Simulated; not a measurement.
Timings for SnGeH6O2: MP2 and CCSD(T)

SnGeH6O2 (SMILES [OH][Sn-]([OH2+])[GeH3]) has 10 atoms, and is taken here as neutral and with spin multiplicity 1. A run at the CCSD(T)/def2-SVP level (116 basis functions) took 26 s, on 2 threads of an Arm Neoverse V1.

Neighbour distances: Sn–Ge 2.73 Å, Sn–O 2.09 to 2.38 Å, Ge–H 1.54 to 1.56 Å, O–H 0.97 to 1.01 Å. Single points, computed with an electronic-structure code. Settings: core potential. Each run used 2 threads of an Arm Neoverse V1.

Method   Basis                       Energy (hartree)  Correlation energy (hartree)  Wall time  Notes
MP2      def2-TZVPP (244 functions)  −2443.12383       −1.09522                      9.0 s      15 frozen orbitals
CCSD(T)  def2-SVP (116 functions)    −2442.35210       −0.78905                      26 s       15 frozen orbitals

No ratio is drawn from the two times, since the runs differ in settings.

The CCSD(T)/def2-SVP run was launched with:
    dft run input.yaml --threads 2 --pin off --max-ram 4350MiB --events-out events.jsonl --progress --plain --runs-dir runs

Each time is the wall time of a single run on a host shared with other jobs, which makes it rough. The program was a development build of December 2026, and later builds may differ in speed. Unless noted, its times include a search for a lower state from other starts. Results belong to these settings; their convergence is not shown here.
